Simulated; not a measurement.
# The cost of calculations on CH5BrSi2

CH5BrSi2 (SMILES [SiH2]=C[SiH2]Br) has 9 atoms, and is taken here as neutral and with spin multiplicity 1. A run at the r²SCAN-D4/def2-SVP level (107 basis functions) needed 13 s, on 2 threads of an AMD EPYC (Zen 3). Every run below took under a minute.

Neighbour distances: Si–Br 2.25 Å, Si–C 1.77 to 1.85 Å, Si–H 1.45 to 1.46 Å, C–H 1.08 Å. Single points, run with an electronic-structure code. Hardware for each run: 2 threads of an AMD EPYC (Zen 3).

| Method | Basis | Energy (hartree) | Wall time | Notes |
| --- | --- | --- | --- | --- |
| r²SCAN-D4 | def2-SVP (107 functions) | −3193.63762 | 13 s | no search from other starts |
| HF | STO-3G (46 functions) | −3156.14177 | 2.0 s |  |

No ratio is drawn from the two times, since the runs differ in settings. A busy host probably lengthened the runs of r²SCAN-D4/def2-SVP and HF/STO-3G.

The r²SCAN-D4/def2-SVP run was launched with `dft run input.yaml --threads 2 --pin off --max-ram 4350MiB --events-out events.jsonl --progress --plain --runs-dir runs`.

Times are wall-clock times, each measured once on a host shared with other jobs, which makes it rough. The program was a development build of December 2026, and later builds may differ in speed. Unless noted, its times include a search for a lower state from other starts. The results hold for the settings shown, and need not be converged.
